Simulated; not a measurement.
# The cost of calculations on CH7OSi

CH7OSi has 10 atoms, and is taken here as neutral and with spin multiplicity 2. A run at the CCSD(T)/def2-TZVPP level (202 basis functions) finished in 2.1 min, on 4 threads of an Arm Neoverse V2. Every run below took under five minutes.

Neighbour distances: C–O 1.41 Å, Si–H 1.48 to 1.49 Å, O–H 0.96 Å, C–H 1.09 to 1.10 Å. No bond of normal length joins CH4O and SiH3, which come within 2.86 Å. The geometry need not be a minimum. Single points, run with an electronic-structure code. Settings: unrestricted. Hardware for each run: 4 threads of an Arm Neoverse V2.

| Method | Basis | Energy (hartree) | Correlation energy (hartree) | Wall time | Notes |
| --- | --- | --- | --- | --- | --- |
| LDA | def2-TZVPP (202 functions) | −404.87545 | – | 1.1 s |  |
| PBE-D4 | def2-TZVPP (202 functions) | −406.71749 | – | 1.8 s |  |
| B97M-V | def2-TZVPP (202 functions) | −406.90926 | – | 8.0 s |  |
| r²SCAN-D4 | def2-TZVPP (202 functions) | −406.91863 | – | 4.4 s |  |
| HF | STO-3G (26 functions) | −400.81768 | – | 0.10 s |  |
| B3LYP-D4 | def2-TZVPP (202 functions) | −407.05103 | – | 2.6 s |  |
| PBE0-D4 | def2-TZVPP (202 functions) | −406.75613 | – | 2.5 s |  |
| ωB97M-V | def2-TZVPP (202 functions) | −406.91933 | – | 8.0 s |  |
| PBE-QIDH | def2-TZVPP (202 functions) | −406.65034 | – | 3.5 s | 7 frozen orbitals |
| MP2 | def2-QZVPP (394 functions) | −406.33379 | −0.58839 | 14 s | 7 frozen orbitals |
| RPA@PBE | def2-TZVPP (202 functions) | −406.65519 | −0.96519 | 4.1 s | 7 frozen orbitals |
| CCSD(T) | def2-TZVPP (202 functions) | −406.34246 | −0.61185 | 2.1 min | 7 frozen orbitals |

No ratio to PBE-D4/def2-TZVPP is drawn for the higher levels, because of different settings or searches for a lower state.

The CCSD(T)/def2-TZVPP run was launched with `dft run in.yaml --threads 4 --pin off --events-out ev --progress --plain --max-ram 9574MiB`.

Each time is the wall time of a single run on a shared host, where other jobs can slow it. The program was a development build of December 2026, and later builds may differ in speed. Unless noted, its times include a search for a lower state from other starts. The results hold for the settings shown, and need not be converged.
